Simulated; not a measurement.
The cost of calculations on BSiNH6

BSiNH6 (SMILES B[SiH2]N) has 9 atoms, and is taken here as neutral and with spin multiplicity 1. A run at the CCSD(T)/def2-TZVPP level (188 basis functions) finished in 33 s, on 2 threads of an Arm Neoverse V1. Every run below took under a minute.

Neighbour distances include: Si–N 1.72 Å, B–Si 2.00 Å, Si–H 1.49 to 1.51 Å, N–H 1.01 Å. Single points, computed with an electronic-structure code. Hardware for each run: 2 threads of an Arm Neoverse V1.

Method        Basis                       Energy (hartree)  Correlation energy (hartree)  HOMO–LUMO gap (eV)  Dipole (D)  Wall time  Notes
BLYP-D4       def2-TZVPP (188 functions)  −372.68961        –                             2.68                –           1.9 s
revPBE-D4     def2-TZVPP (188 functions)  −372.65043        –                             2.69                –           1.9 s
B97M-V        def2-TZVPP (188 functions)  −372.65091        –                             3.23                –           9.0 s
r²SCAN-D4     def2-TZVPP (188 functions)  −372.64362        –                             3.27                1.23        4.5 s      also forces
CAM-B3LYP-D4  def2-TZVPP (188 functions)  −372.69068        –                             7.56                –           2.9 s
HSE06-D4      def2-TZVPP (188 functions)  −372.48550        –                             4.22                –           2.7 s
PBE0-D4       def2-TZVPP (188 functions)  −372.49791        –                             5.01                –           2.5 s
B2PLYP        def2-TZVPP (188 functions)  −372.52739        –                             –                   –           3.9 s      7 frozen orbitals
MP2           def2-QZVPP (364 functions)  −372.08040        −0.47407                      –                   –           15 s       7 frozen orbitals
RPA@PBE       def2-TZVPP (188 functions)  −372.36077        −0.80395                      –                   –           3.7 s      7 frozen orbitals
CCSD(T)       def2-TZVPP (188 functions)  −372.09626        −0.50341                      –                   –           33 s       7 frozen orbitals

With matching settings and hardware, B2PLYP/def2-TZVPP took about 2.1 times as long as BLYP-D4/def2-TZVPP, RPA@PBE/def2-TZVPP about 1.9 times and CCSD(T)/def2-TZVPP about 17 times. No ratio to BLYP-D4/def2-TZVPP is drawn for r²SCAN-D4/def2-TZVPP or MP2/def2-QZVPP, since the runs differ in settings.

The CCSD(T)/def2-TZVPP run was launched with:
    dft run in.yaml --threads 2 --pin off --events-out ev --progress --plain --max-ram 4352MiB

Each time is the wall time of a single run on a shared host, where other jobs can slow it. The program was a development build of December 2026, and later builds may differ in speed. Unless noted, its times include a search for a lower state from other starts. The results hold for the settings shown, and need not be converged.
